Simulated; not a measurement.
# Sb7: results and run times by method

Sb7 has 7 atoms, and is taken here with a charge of −3 and with spin multiplicity 1. A run at the RPA@PBE/def2-SVPD level (224 basis functions) finished in 37 s, on 4 threads of an Intel Xeon at 2.5 GHz, building on an earlier run.

Neighbour distances: Sb–Sb 2.76 to 2.97 Å. Single points, computed with an electronic-structure code. Settings: no search from other starts. Hardware for each run: 4 threads of an Intel Xeon at 2.5 GHz.

| Method | Basis | Energy (hartree) | Correlation energy (hartree) | HOMO–LUMO gap (eV) | Wall time | Notes |
| --- | --- | --- | --- | --- | --- | --- |
| PBE-D4 | def2-SVPD (224 functions) | −1681.89318 | – | 1.58 | 9.5 s | core potential; started from an earlier run |
| r²SCAN-D4 | def2-SVP (182 functions) | −1682.50949 | – | 1.99 | 11 s | core potential; started from an earlier run |
| HF | STO-3G (189 functions) | −43759.27751 | – | 7.56 | 20 s |  |
| PBE0-D4 | def2-SVPD (224 functions) | −1681.95435 | – | 2.79 | 26 s | core potential; started from an earlier run |
| B2PLYP | def2-SVP (182 functions) | −1679.86343 | – | – | 21 s | 28 frozen orbitals; core potential; started from an earlier run |
| MP2 | def2-SVPD (224 functions) | −1675.70739 | −0.90303 | – | 29 s | 28 frozen orbitals; core potential; started from an earlier run |
| RPA@PBE | def2-SVPD (224 functions) | −1676.06494 | −1.35974 | – | 37 s | 28 frozen orbitals; core potential; started from an earlier run |

No ratio to PBE-D4/def2-SVPD is drawn for the higher levels, because of different settings or a start from an earlier run. The highest filled level lies above zero in at least one run, where the extra charge is then held only by the finite basis.

The RPA@PBE/def2-SVPD run was launched with `dft run in.yaml --threads 4 --pin off --events-out ev --progress --plain --max-ram 4787MiB`.

Each time is the wall time of a single run on a host shared with other jobs, which makes it rough. The times of the program are those of a development build of December 2026. Results belong to these settings; their convergence is not shown here.
